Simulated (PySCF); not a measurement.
# Timings for C14H12: B97-2 and PBE0

C14H12 (SMILES c1ccc2c(c1)Cc1ccccc1C2) has 26 atoms, and is taken here as neutral and with spin multiplicity 1. An NMR calculation at the PBE0/pcSseg-1 level (298 basis functions) took 89 s in PySCF, on 1 thread of an Arm Neoverse V1.

Neighbour distances: C–C 1.39 to 1.51 Å, C–H 1.09 to 1.11 Å. NMR calculations, computed with PySCF 2.14.0 (with in-house routines). Settings: pcSseg-1 (298 functions); density fitting. Hardware for each run: 1 thread of an Arm Neoverse V1.
- B97-2: 82 s; mean C shielding 64.4 ppm, mean H shielding 25.27 ppm, HOMO–LUMO gap 6.24 eV
- PBE0 (also field gradients): 89 s; mean C shielding 62.5 ppm, mean H shielding 25.10 ppm, HOMO–LUMO gap 6.51 eV

No cost ratio is given, since the runs differ in settings.

Each time is the wall time of a single run on a shared host, where other jobs can slow it. Results belong to these settings; their convergence is not shown here.
